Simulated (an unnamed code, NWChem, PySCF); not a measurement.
# How long does B2PLYP take for C2H3OSi?

C2H3OSi (SMILES [C]#C[SiH2]O) has 7 atoms, and is taken here as neutral and with spin multiplicity 2. A run at the B2PLYP/def2-SVP level (75 basis functions) took 13 s in PySCF, on 1 thread of an Arm Neoverse V1.

Neighbour distances include: Si–O 1.64 Å, Si–C 1.83 Å, C–C 1.21 Å, Si–H 1.48 Å. Single points with forces, computed with NWChem 7.3.0. Settings: unrestricted. Each one ran with 1 thread of an Intel Xeon Platinum 8259CL (Cascade Lake).
- HF (3-21G, 46 functions): energy −438.80097 hartree
- B3LYP (6-31G*, 70 functions; Cartesian functions): energy −442.58487 hartree, dipole 1.27 D

⟨S²⟩ of the unrestricted determinant reaches 1.21, against 0.75 for a pure spin state.

The geometry is the same as above. Single point, computed with PySCF 2.14.0. Settings: def2-SVP (75 functions); unrestricted. B2PLYP (8 frozen orbitals) took 13 s on 1 thread of an Arm Neoverse V1. Result: energy −442.10621 hartree.

Neighbour distances at the start include: Si–O 1.58 Å, Si–C 1.89 Å, C–C 1.60 Å, Si–H 1.49 to 1.51 Å. Geometry optimisation, run with the unnamed code. Settings: cc-pVDZ (75 functions); unrestricted; PBE-D4. Result: energy −442.26092 hartree, dipole 1.25 D.

The B2PLYP/def2-SVP run was launched with `OMP_NUM_THREADS=1 python input.py`.

Each time is the wall time of a single run on a host shared with other jobs, which makes it rough. The results hold for the settings shown, and need not be converged.
